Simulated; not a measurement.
# CH2AlFTe: results and run times by method

CH2AlFTe (SMILES F[CH]1[AlH][Te]1) has 6 atoms, and is taken here as neutral and with spin multiplicity 1. A run at the CCSD(T)/def2-TZVPP level (182 basis functions) took 86 s, on 2 threads of an Arm Neoverse V1. Every run below took under five minutes.

Neighbour distances include: Al–Te 2.44 Å, C–Te 2.29 Å, Al–C 1.94 Å, C–F 1.37 Å. Single points, run with an electronic-structure code. Settings: core potential. Hardware for each run: 2 threads of an Arm Neoverse V1.

| Method | Basis | Energy (hartree) | Correlation energy (hartree) | HOMO–LUMO gap (eV) | Dipole (D) | Wall time | Notes |
| --- | --- | --- | --- | --- | --- | --- | --- |
| LDA | def2-TZVPP (182 functions) | −647.22659 | – | 3.14 | – | 1.3 s |  |
| revPBE-D4 | def2-TZVPP (182 functions) | −649.61906 | – | 3.23 | – | 2.2 s |  |
| B97M-V | def2-TZVPP (182 functions) | −649.55003 | – | 3.55 | – | 12 s |  |
| r²SCAN-D4 | def2-TZVPP (182 functions) | −649.67022 | – | 3.62 | 2.00 | 5.5 s | also forces |
| HSE06-D4 | def2-TZVPP (182 functions) | −649.39899 | – | 4.11 | – | 3.4 s |  |
| PBE0-D4 | def2-TZVPP (182 functions) | −649.41270 | – | 4.86 | – | 3.1 s |  |
| ωB97X-V | def2-TZVPP (182 functions) | −649.54640 | – | 8.82 | – | 9.5 s |  |
| B2PLYP | def2-TZVPP (182 functions) | −649.27223 | – | – | – | 6.0 s | 11 frozen orbitals |
| MP2 | def2-QZVPP (326 functions) | −648.59290 | −1.15118 | – | – | 16 s | 11 frozen orbitals |
| RPA@PBE | def2-TZVPP (182 functions) | −648.73639 | −1.36395 | – | – | 5.5 s | 11 frozen orbitals |
| CCSD(T) | def2-TZVPP (182 functions) | −648.39859 | −0.97124 | – | – | 86 s | 11 frozen orbitals |

On like hardware and at like settings, B2PLYP/def2-TZVPP took about 4.6 times as long as LDA/def2-TZVPP, RPA@PBE/def2-TZVPP about 4.2 times and CCSD(T)/def2-TZVPP about 66 times. No ratio to LDA/def2-TZVPP is drawn for r²SCAN-D4/def2-TZVPP or MP2/def2-QZVPP, since the runs differ in settings.

The CCSD(T)/def2-TZVPP run was launched with `dft run in.yaml --threads 2 --pin off --events-out ev --progress --plain --max-ram 4352MiB`.

Times are wall-clock times, each measured once on a shared host, where other jobs can slow it. The program was a development build of December 2026, and later builds may differ in speed. Unless noted, its times include a search for a lower state from other starts. Results belong to these settings; their convergence is not shown here.
